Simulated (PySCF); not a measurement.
# C6H5F2N: results and run times by method

C6H5F2N (SMILES Nc1cccc(F)c1F) has 14 atoms, and is taken here as neutral and with spin multiplicity 1. An NMR calculation at the PBE0/pcSseg-1 level (178 basis functions) needed 26 s in PySCF, on 1 thread of an Arm Neoverse V1. Every run below took under a minute.

Neighbour distances include: C–F 1.35 to 1.36 Å, C–N 1.37 Å, C–C 1.38 to 1.40 Å, N–H 1.00 to 1.01 Å. NMR calculations, run with PySCF 2.14.0 (with in-house routines). Settings: pcSseg-1 (178 functions); density fitting. Each run used 1 thread of an Arm Neoverse V1.

| Method | Mean C shielding (ppm) | Mean H shielding (ppm) | HOMO–LUMO gap (eV) | Wall time | Notes |
| --- | --- | --- | --- | --- | --- |
| BLYP | 44.6 | 26.16 | 4.11 | 19 s | continuum solvent, tetrahydrofuran |
| HCTH407 | 55.3 | 26.29 | 4.26 | 37 s | also fields on a grid |
| PBE0 | 52.7 | 26.17 | 6.16 | 26 s | also field gradients |

No ratio to BLYP is drawn for PBE0, since the runs differ in settings.

Each time is the wall time of a single run on a shared host, where other jobs can slow it. The results hold for the settings shown, and need not be converged.
